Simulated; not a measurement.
# The cost of calculations on BGeNH5OCl

BGeNH5OCl (SMILES B[O][GeH]([NH2])[Cl]) has 10 atoms, and is taken here as neutral and with spin multiplicity 1. A run at the r²SCAN-D4/def2-SVP level (117 basis functions) finished in 2.8 s, on 2 threads of an Intel Xeon Platinum 8259CL (Cascade Lake). Every run below took under ten seconds.

Neighbour distances include: Ge–Cl 2.09 Å, Ge–O 1.74 Å, Ge–N 1.81 Å, B–O 1.32 Å. Single points, computed with an electronic-structure code. Each one ran with 2 threads of an Intel Xeon Platinum 8259CL (Cascade Lake).
- r²SCAN-D4 (def2-SVP, 117 functions; no search from other starts): 2.8 s; energy −2694.49469 hartree, HOMO–LUMO gap 5.94 eV
- HF (STO-3G, 47 functions): 0.50 s; energy −2661.34910 hartree

No ratio is drawn from the two times, since the runs differ in settings.

The r²SCAN-D4/def2-SVP run was launched with `dft run input.yaml --threads 2 --pin off --max-ram 4350MiB --events-out events.jsonl --progress --plain --runs-dir runs`.

Times are wall-clock times, each measured once on a shared host, where other jobs can slow it. The program was a development build of December 2026, and later builds may differ in speed. Unless noted, its times include a search for a lower state from other starts. Results belong to these settings; their convergence is not shown here.
